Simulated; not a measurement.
# Ga2Si30 at 4 levels of theory: results, times and hardware

The system is a supercell of composition Ga2Si30 with a charge of −1 per cell. A run at the HSE06 level (32 atoms, 1×1×1 shifted k mesh) needed 19 s, on 8 threads of an AMD EPYC 9R45 (Zen 5), building on an earlier run. Every run below took under a minute.

Cell: 32 atoms, edges of 9.474 Å, angles of 109.5°, 20.46 Å³ per atom. Single points with forces, run with an electronic-structure code. Settings: a 1×1×1 shifted k mesh; spin-polarised; total moment held. Each one ran with 8 threads of an AMD EPYC 9R45 (Zen 5).
- LDA (plane waves to 420 eV with PAW (an earlier set)): 1.9 s; gap 0.21 eV, largest force 0.114 eV/Å, net moment 1.00 μB
- PBE (plane waves to 550 eV with PAW (an earlier set)): 3.0 s; gap 0.33 eV, largest force 0.022 eV/Å, net moment 1.00 μB
- r²SCAN (plane waves to 500 eV with PAW (an earlier set)): 4.7 s; gap 0.60 eV, largest force 0.069 eV/Å, net moment 1.00 μB
- HSE06 (plane waves to 420 eV with PAW (an earlier set); started from an earlier run; also populations, field gradients and analysis of states): 19 s; largest force 0.153 eV/Å

No ratio to PBE is drawn for r²SCAN or HSE06, since the runs differ in settings. At one k point in this cell, the results of HSE06 may be off.

The HSE06 run was launched with `dft run input.yaml --threads 8 --pin off --max-ram 19783MiB --backend cpu --events-out ev --progress --plain --runs-dir out`.

Each time is the wall time of a single run on a shared host, where other jobs can slow it. The program was a development build of December 2026, and later builds may differ in speed. With spin, its times can include a search for a lower state. Gaps lie between the cell's highest filled and lowest empty level on the k mesh. The 1×1×1 mesh is coarse, and a denser one would cost more. Results belong to these settings; their convergence is not shown here.
